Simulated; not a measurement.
# The cost of calculations on Au5Cl4

Au5Cl4 has 9 atoms, and is taken here with a charge of +1 and with spin multiplicity 1. A run at the RPA@PBE/def2-SVP level (232 basis functions) finished in 20 s, on 4 threads of an Arm Neoverse V1, building on an earlier run. Every run below took under a minute.

Neighbour distances: Au–Au 2.74 to 3.24 Å, Au–Cl 2.32 to 2.62 Å. Single points, computed with an electronic-structure code. Settings: no search from other starts; core potential; started from an earlier run. Each run used 4 threads of an Arm Neoverse V1.

| Method | Basis | Energy (hartree) | Correlation energy (hartree) | HOMO–LUMO gap (eV) | Wall time | Notes |
| --- | --- | --- | --- | --- | --- | --- |
| PBE-D4 | def2-SVP (232 functions) | −2518.33774 | – | 0.69 | 6.5 s |  |
| r²SCAN-D4 | def2-TZVP (348 functions) | −2519.72956 | – | 0.87 | 25 s |  |
| PBE0-D4 | def2-SVP (232 functions) | −2518.24907 | – | 2.33 | 11 s |  |
| MP2 | def2-SVP (232 functions) | −2513.68510 | −2.32760 | – | 12 s | 20 frozen orbitals |
| RPA@PBE | def2-SVP (232 functions) | −2514.35126 | −3.19258 | – | 20 s | 20 frozen orbitals |

No ratio to PBE-D4/def2-SVP is drawn for the higher levels, because of different settings or a start from an earlier run.

The RPA@PBE/def2-SVP run was launched with `dft run in.yaml --threads 4 --pin off --events-out ev --progress --plain --max-ram 4787MiB`.

Each time is the wall time of a single run on a shared host, where other jobs can slow it. The times of the program are those of a development build of December 2026. Results belong to these settings; their convergence is not shown here.
